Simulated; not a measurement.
How long does RPA@PBE take for CrH8O4F2?

CrH8O4F2 has 15 atoms, and is taken here as neutral and with spin multiplicity 3, which need not be its ground state. A run at the RPA@PBE/def2-TZVP level (279 basis functions) took 13 s, on 4 threads of an Intel Xeon 6975P-C (Granite Rapids), building on an earlier run. Every run below took under five minutes.

Neighbour distances: Cr–F 1.94 Å, Cr–O 2.16 to 2.28 Å, O–H 0.97 to 0.99 Å. Single points, computed with an electronic-structure code. Settings: unrestricted; no search from other starts. Each run used 4 threads of an Intel Xeon 6975P-C (Granite Rapids).

Method     Basis                      Energy (hartree)  Correlation energy (hartree)  Wall time  Notes
PBE-D4     def2-TZVP (279 functions)  −1549.50190       –                             6.5 s      started from an earlier run
B97M-V     def2-TZVP (279 functions)  −1549.81753       –                             36 s       started from an earlier run
r²SCAN-D4  def2-TZVP (279 functions)  −1549.99405       –                             17 s       started from an earlier run
HF         STO-3G (56 functions)      −1528.41830       –                             0.75 s
PBE0-D4    def2-TZVP (279 functions)  −1549.51457       –                             22 s       started from an earlier run
MP2        def2-TZVP (279 functions)  −1548.54746       −1.89033                      20 s       11 frozen orbitals; started from an earlier run
RPA@PBE    def2-TZVP (279 functions)  −1549.42132       −2.93311                      13 s       11 frozen orbitals; started from an earlier run

No ratio to PBE-D4/def2-TZVP is drawn for the higher levels, because of a start from an earlier run. ⟨S²⟩ of the unrestricted determinant reaches 2.92, against 2.00 for a pure spin state.

Neighbour distances at the start: Cr–F 1.93 Å, Cr–O 2.29 Å, O–H 0.96 to 0.97 Å. Geometry optimisations, run with an electronic-structure code. Settings: def2-SVP (155 functions); unrestricted; no search from other starts.

Method     Energy (hartree)  Dipole (D)  Wall time  Hardware
r²SCAN-D4  −1549.23930       0.01        2.6 min    4 threads, Arm Neoverse V2
B3LYP-D4   −1549.51119       0.01        39 s       4 threads, Intel Xeon 6975P-C (Granite Rapids)

No cost ratio is given, since the runs differ in hardware. ⟨S²⟩ of the unrestricted determinant reaches 3.00, against 2.00 for a pure spin state.

The RPA@PBE/def2-TZVP run was launched with:
    dft run in.yaml --threads 4 --pin off --events-out ev --progress --plain --max-ram 8704MiB

Times are wall-clock times, each measured once on a shared host, where other jobs can slow it. The times of the program are those of a development build of December 2026. Results belong to these settings; their convergence is not shown here.
